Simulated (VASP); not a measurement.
# How long does r²SCAN take for Ga6As6?

The system is a supercell of composition Ga6As6. A run at the r²SCAN level (12 atoms, 9×9×2 k mesh) took 22 min in VASP, with 1 MPI rank on an AMD EPYC (Zen 5).

Cell: 12 atoms, edges of 4.063, 4.063 and 19.905 Å, angles of 90°, 90° and 120°, 23.71 Å³ per atom. Single point with forces and stress, run with VASP 6.6.1. Settings: plane waves to 400 eV with PAW (As, Ga_d); a 9×9×2 k mesh; no spin polarisation. PBE took 4.6 min with 1 MPI rank on an AMD EPYC (Zen 5). Result: gap 0.16 eV, pressure 0.0 GPa.

Another structure of this composition: 12 atoms, edges of 4.006, 4.006 and 19.625 Å, angles of 90°, 90° and 120°, 22.73 Å³ per atom. Single point with forces and stress, computed with VASP 6.6.1. Settings: plane waves to 440 eV with PAW (As, Ga_d); a 9×9×2 k mesh; no spin polarisation. r²SCAN took 22 min with 1 MPI rank on an AMD EPYC (Zen 5). Result: gap 0.95 eV, pressure 0.0 GPa.

The time of r²SCAN includes a first step with PBE, which took 4.5 min.

Each step of the r²SCAN run was launched with `mpirun -np 1 vasp_std > vasp.out`.

Each time is the wall time of a single run on a host shared with other jobs, which makes it rough. Gaps lie between the cell's highest filled and lowest empty level on the k mesh. The results hold for the settings shown, and need not be converged.
